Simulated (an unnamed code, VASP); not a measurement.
# How long does r²SCAN take for MoRu2Si2?

The system is a crystal of composition MoRu2Si2. A run at the r²SCAN level (5 atoms, 5×5×5 k mesh) needed 9.7 s in the unnamed code, on 1 thread of an AMD EPYC 7R43 (Zen 3).

Cell: 5 atoms, space group I4/mmm, edges of 3.974, 3.974 and 5.406 Å, angles of 68.4°, 68.4° and 90°, 14.58 Å³ per atom. Single point with forces, stress and fields on a grid, computed with the unnamed code. Settings: plane waves to 500 eV with PAW; a 5×5×5 k mesh; no spin polarisation. r²SCAN took 9.7 s on 1 thread of an AMD EPYC 7R43 (Zen 3). Result: no gap, pressure 2.2 GPa, largest force 0.658 eV/Å.

The forces show that the atoms are well away from equilibrium.

Another cell: 5 atoms, space group I4/mmm, edges of 3.990, 3.990 and 5.435 Å, angles of 68.5°, 68.5° and 90°, 14.79 Å³ per atom. Single point with forces, stress and populations, computed with VASP 6.6.1. Settings: plane waves to 500 eV with PAW (Mo_sv, Ru_pv, Si); a 6×6×6 k mesh; noncollinear spin; PBE+SOC. Result: pressure 3.7 GPa, largest force 1.313 eV/Å.

The forces show that the atoms are well away from equilibrium. A busy host probably lengthened the run of PBE+SOC.

The r²SCAN run was launched with `dft run input.yaml --threads 1 --pin off --max-ram 2560MiB --backend cpu --events-out ev --progress --plain --runs-dir out`.

Each time is the wall time of a single run on a shared host, where other jobs can slow it. The unnamed code was a development build of December 2026, and later builds may differ in speed. The results hold for the settings shown, and need not be converged.
